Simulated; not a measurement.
InN2: results and run times by method

InN2 has 3 atoms, and is taken here with a charge of +1 and with spin multiplicity 1. A run at the CCSD(T)/def2-TZVPP level (112 basis functions) took 2.1 s, on 4 threads of an Intel Xeon Platinum 8488C (Sapphire Rapids), building on an earlier run.

Neighbour distances: N–N 1.11 Å. No bond of normal length joins In and N2, which come within 2.84 Å. Single points, computed with an electronic-structure code. Settings: core potential. Each run used 4 threads of an Intel Xeon Platinum 8488C (Sapphire Rapids).

Method     Basis                       Energy (hartree)  Correlation energy (hartree)  HOMO–LUMO gap (eV)  Wall time  Notes
PBE-D4     def2-TZVP (112 functions)   −299.36154        –                             5.61                0.45 s     no search from other starts; started from an earlier run
r²SCAN-D4  def2-TZVP (112 functions)   −299.47963        –                             6.04                0.75 s     no search from other starts; started from an earlier run
PBE0-D4    def2-TZVP (112 functions)   −299.34882        –                             7.36                0.55 s
CCSD(T)    def2-TZVPP (112 functions)  −298.63116        −0.64107                      –                   2.1 s      6 frozen orbitals; no search from other starts; started from an earlier run

No ratio to PBE-D4/def2-TZVP is drawn for r²SCAN-D4/def2-TZVP, PBE0-D4/def2-TZVP or CCSD(T)/def2-TZVPP, because of different settings or a start from an earlier run.

The CCSD(T)/def2-TZVPP run was launched with:
    dft run in.yaml --threads 4 --pin off --events-out ev --progress --plain --max-ram 3916MiB

Times are wall-clock times, each measured once on a host shared with other jobs, which makes it rough. The program was a development build of December 2026, and later builds may differ in speed. Unless noted, its times include a search for a lower state from other starts. The results hold for the settings shown, and need not be converged.
